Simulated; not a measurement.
# What PBE and PBE0 cost for C3B2

C3B2 has 5 atoms, and is taken here with a charge of +1 and with spin multiplicity 2. A run at the PBE0-D4/def2-TZVP level (155 basis functions) needed 4.8 s, on 2 threads of an Arm Neoverse V1, building on an earlier run.

Neighbour distances: C–C 1.37 Å, B–C 1.41 to 1.65 Å, B–B 1.70 Å. Single points, run with an electronic-structure code. Settings: def2-TZVP (155 functions); unrestricted; no search from other starts; started from an earlier run. Each one ran with 2 threads of an Arm Neoverse V1.

| Method | Energy (hartree) | Wall time |
| --- | --- | --- |
| BLYP-D4 | −163.37026 | 3.8 s |
| PBE-D4 | −163.19348 | 3.4 s |
| B97M-V | −163.44941 | 11 s |
| r²SCAN-D4 | −163.30904 | 14 s |
| PBE0-D4 | −163.18940 | 4.8 s |
| r²SCANh-D4 | −163.29620 | 13 s |
| ωB97X-V | −163.33882 | 22 s |

No ratio to PBE-D4 is drawn for the higher levels, because of a start from an earlier run. ⟨S²⟩ of the unrestricted determinant reaches 1.05, against 0.75 for a pure spin state.

The PBE0-D4 run was launched with `dft run in.yaml --threads 2 --pin off --events-out ev --progress --plain --max-ram 4352MiB`.

Times are wall-clock times, each measured once on a host shared with other jobs, which makes it rough. The times of the program are those of a development build of December 2026. Results belong to these settings; their convergence is not shown here.
